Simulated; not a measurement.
Al4Sb3N at 3 levels of theory: results, times and hardware

The system is a crystal of composition Al4Sb3N. A run at the HSE06 level (8 atoms, 4×4×4 k mesh) took 3.8 min, on 4 threads of an Arm Neoverse V1. Every run below took under five minutes.

Cell: 8 atoms, space group R3m, edges of 13.639 Å, angles of 17.3°, 24.43 Å³ per atom. Single points with forces, stress and bands on a path, computed with an electronic-structure code. Settings: no spin polarisation. Each run used 4 threads of an Arm Neoverse V1.

Method  Basis        k mesh  Gap (eV)  Pressure (GPa)  Largest force (eV/Å)  Wall time  Notes
PBE     PAW, 420 eV  8×8×8   none      1.5             0.234                 24 s       also fields on a grid
r²SCAN  PAW, 500 eV  8×8×8   none      0.0             0.052                 42 s       also fields on a grid
HSE06   PAW, 420 eV  4×4×4   none      −0.2            0.071                 3.8 min

No ratio to PBE is drawn for r²SCAN or HSE06, since the runs differ in settings.

Starting cell: 8 atoms, space group R3m, edges of 13.791 Å, angles of 17.2°, 24.94 Å³ per atom. Relaxation of cell and atoms, computed with an electronic-structure code. Settings: plane waves to 500 eV with PAW; a 6×6×6 k mesh; no spin polarisation. r²SCAN took 75 s on 4 threads of an Arm Neoverse V1. Result: relaxed volume 24.43 Å³/atom, no gap.

The HSE06 run was launched with:
    dft run input.yaml --threads 4 --pin off --max-ram 6451MiB --backend cpu --events-out ev --progress --plain --runs-dir out

Times are wall-clock times, each measured once on a host shared with other jobs, which makes it rough. The program was a development build of December 2026, and later builds may differ in speed. Results belong to these settings; their convergence is not shown here.
